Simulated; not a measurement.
# How long does MP2 take for W2Te4?

W2Te4 has 6 atoms, and is taken here as neutral and with spin multiplicity 1. A run at the MP2/def2-TZVP level (280 basis functions) finished in 68 s, on 4 threads of an Arm Neoverse V1, building on an earlier run.

Neighbour distances: W–W 2.13 Å, W–Te 2.70 to 3.64 Å, Te–Te 2.72 to 2.80 Å. Single points, computed with an electronic-structure code. Settings: def2-TZVP (280 functions); no search from other starts; core potential; started from an earlier run. Each one ran with 4 threads of an Arm Neoverse V1.
- PBE-D4 (also forces): 8.5 s; energy −1206.56410 hartree, HOMO–LUMO gap 0.94 eV, dipole 1.75 D
- r²SCAN-D4: 16 s; energy −1206.95119 hartree, HOMO–LUMO gap 1.05 eV
- B3LYP-D4: 15 s; energy −1206.85779 hartree, HOMO–LUMO gap 2.01 eV
- PBE0-D4: 21 s; energy −1206.49013 hartree, HOMO–LUMO gap 2.33 eV
- r²SCAN0-D4: 25 s; energy −1206.69708 hartree, HOMO–LUMO gap 2.40 eV
- MP2 (16 frozen orbitals): 68 s; energy −1203.61590 hartree, correlation energy −2.79665 hartree

No ratio to PBE-D4 is drawn for the higher levels, since the runs differ in settings.

The MP2 run was launched with `dft run in.yaml --threads 4 --pin off --events-out ev --progress --plain --max-ram 4787MiB`.

Each time is the wall time of a single run on a shared host, where other jobs can slow it. The program was a development build of December 2026, and later builds may differ in speed. Results belong to these settings; their convergence is not shown here.
